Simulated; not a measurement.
How long does r²SCAN take for C3H4N?

C3H4N has 8 atoms, and is taken here with a charge of −1 and with spin multiplicity 1. A run at the r²SCAN-D4/def2-SVPD level (112 basis functions) took 1.4 s, on 2 threads of an Intel Xeon Platinum 8259CL (Cascade Lake). Every run below took under ten seconds.

Neighbour distances: C–N 1.30 Å, C–C 1.37 to 1.46 Å, N–H 1.01 to 1.09 Å, C–H 1.07 Å. No bond of normal length joins C3H3N and H, which come within 1.39 Å. Single points, computed with an electronic-structure code. Hardware for each run: 2 threads of an Intel Xeon Platinum 8259CL (Cascade Lake).

Method     Basis                      Energy (hartree)  Wall time  Notes
r²SCAN-D4  def2-SVPD (112 functions)  −171.08258        1.4 s      no search from other starts
HF         STO-3G (24 functions)      −167.79558        0.12 s

No cost ratio is given, since the runs differ in settings.

The r²SCAN-D4/def2-SVPD run was launched with:
    dft run input.yaml --threads 2 --pin off --max-ram 4350MiB --events-out events.jsonl --progress --plain --runs-dir runs

Each time is the wall time of a single run on a host shared with other jobs, which makes it rough. The program was a development build of December 2026, and later builds may differ in speed. Unless noted, its times include a search for a lower state from other starts. The results hold for the settings shown, and need not be converged.
